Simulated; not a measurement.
The cost of calculations on CH3LiN

CH3LiN has 6 atoms, and is taken here with a charge of +1 and with spin multiplicity 1. A run at the CCSD(T)/def2-TZVPP level (123 basis functions) finished in 2.2 s, on 2 threads of an AMD EPYC 9R45 (Zen 5). Every run below took under ten seconds.

Neighbour distances: C–N 1.29 Å, Li–C 2.06 Å, N–H 1.01 to 1.02 Å, C–H 1.10 Å. Single points, computed with an electronic-structure code. Settings: def2-TZVPP (123 functions). Each one ran with 2 threads of an AMD EPYC 9R45 (Zen 5).

Method     Energy (hartree)  Correlation energy (hartree)  HOMO–LUMO gap (eV)  Wall time  Notes
PBE-D4     −101.83363        –                             –                   0.40 s
r²SCAN-D4  −101.91462        –                             –                   0.85 s
B3LYP-D4   −101.99156        –                             –                   0.60 s
PBE0-D4    −101.84497        –                             6.54                0.50 s
ωB97M-V    −101.92973        –                             –                   1.6 s
CCSD(T)    −101.77042        −0.43093                      –                   2.2 s      2 frozen orbitals

With matching settings and hardware, CCSD(T) took about 1.5 times as long as ωB97M-V.

The CCSD(T) run was launched with:
    dft run in.yaml --threads 2 --pin off --events-out ev --progress --plain --max-ram 4352MiB

Each time is the wall time of a single run on a host shared with other jobs, which makes it rough. The times of the program are those of a development build of December 2026. Unless noted, its times include a search for a lower state from other starts. Results belong to these settings; their convergence is not shown here.
